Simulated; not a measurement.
# What r²SCAN and PBE0 cost for C2H5KOSn

C2H5KOSn has 10 atoms, and is taken here as neutral and with spin multiplicity 3, which need not be its ground state. A run at the PBE0/def2-TZVPD level (251 basis functions) needed 48 s, on 2 threads of an Arm Neoverse V1. Every run below took under a minute.

Neighbour distances include: K–Sn 3.45 Å, Sn–C 2.43 Å, K–O 2.49 Å, K–C 3.29 Å. Single point, computed with an electronic-structure code. Settings: def2-TZVPD (251 functions); unrestricted; core potential. PBE0 took 48 s on 2 threads of an Arm Neoverse V1. Result: energy −968.29898 hartree.

Another geometry was used too. Neighbour distances include: K–Sn 3.30 Å, Sn–C 2.37 Å, K–O 2.19 Å, K–C 3.02 Å. Single point, run with an electronic-structure code. Settings: def2-SVP (117 functions); unrestricted; no search from other starts; core potential. r²SCAN-D4 took 8.7 s on 2 threads of an Arm Neoverse V1. Result: energy −968.32037 hartree.

The PBE0/def2-TZVPD run was launched with `dft run input.yaml --threads 2 --pin off --max-ram 4350MiB --events-out events.jsonl --progress --plain --runs-dir runs`.

Each time is the wall time of a single run on a shared host, where other jobs can slow it. The program was a development build of December 2026, and later builds may differ in speed. Unless noted, its times include a search for a lower state from other starts. The results hold for the settings shown, and need not be converged.
